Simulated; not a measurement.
C4H6Br2N2Ni: results and run times by method

C4H6Br2N2Ni has 15 atoms, and is taken here with a charge of −1 and with spin multiplicity 4, which need not be its ground state. A run at the PBE0-D4/def2-TZVP level (363 basis functions) finished in 16 s, on one NVIDIA H100 GPU and 2 threads of an AMD EPYC 7R13 (Zen 3). Every run below took under a minute.

Neighbour distances: Ni–Br 2.34 Å, Ni–C 1.86 Å, C–N 1.18 to 1.41 Å, C–H 1.11 Å. Single points, run with an electronic-structure code. Settings: def2-TZVP (363 functions); unrestricted; no search from other starts. Each one ran with one NVIDIA H100 GPU and 2 threads of an AMD EPYC 7R13 (Zen 3).

Method     Energy (hartree)  Wall time  Notes
PBE-D4     −6921.02012       11 s       started from an earlier run
r²SCAN-D4  −6922.15897       8.0 s      started from an earlier run
PBE0-D4    −6921.18743       16 s

No ratio to PBE-D4 is drawn for r²SCAN-D4 or PBE0-D4, because of different settings or a start from an earlier run. The highest filled level lies above zero in at least one run, where the extra charge is then held only by the finite basis.

The PBE0-D4 run was launched with:
    dft run in.yaml --threads 2 --pin off --events-out ev --progress --plain --max-ram 32768MiB --backend cuda --devices 0, --max-vram 18GiB

Times are wall-clock times, each measured once on a host shared with other jobs, which makes it rough. Other jobs may have used the GPU too. The times of the program are those of a development build of December 2026. The results hold for the settings shown, and need not be converged.
